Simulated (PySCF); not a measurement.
# C4H12BO2 at 2 levels of theory: results, times and hardware

C4H12BO2 (SMILES CCCC[BH-](O)O) has 19 atoms, and is taken here with a charge of −1 and with spin multiplicity 1. A run at the ωB97X-D3(BJ)/ma-def2-SVP level (186 basis functions) needed 13 s in PySCF, on 1 thread of an Intel Xeon 6975P-C (Granite Rapids).

Neighbour distances include: B–O 1.49 Å, C–C 1.52 to 1.53 Å, B–C 1.64 Å, O–H 0.96 Å. Single points, run with PySCF 2.14.0 (with in-house routines). Settings: density fitting. Hardware for each run: 1 thread of an Intel Xeon 6975P-C (Granite Rapids).

| Method | Basis | Energy (hartree) | HOMO–LUMO gap (eV) | Wall time | Notes |
| --- | --- | --- | --- | --- | --- |
| M06-2X | def2-SVP (158 functions) | −334.73760 | 10.04 | 19 s | continuum solvent, dimethylsulfoxide |
| ωB97X-D3(BJ) | ma-def2-SVP (186 functions) | −334.98422 | 8.35 | 13 s |  |

No cost ratio is given, since the runs differ in settings.

Times are wall-clock times, each measured once on a host shared with other jobs, which makes it rough. The results hold for the settings shown, and need not be converged.
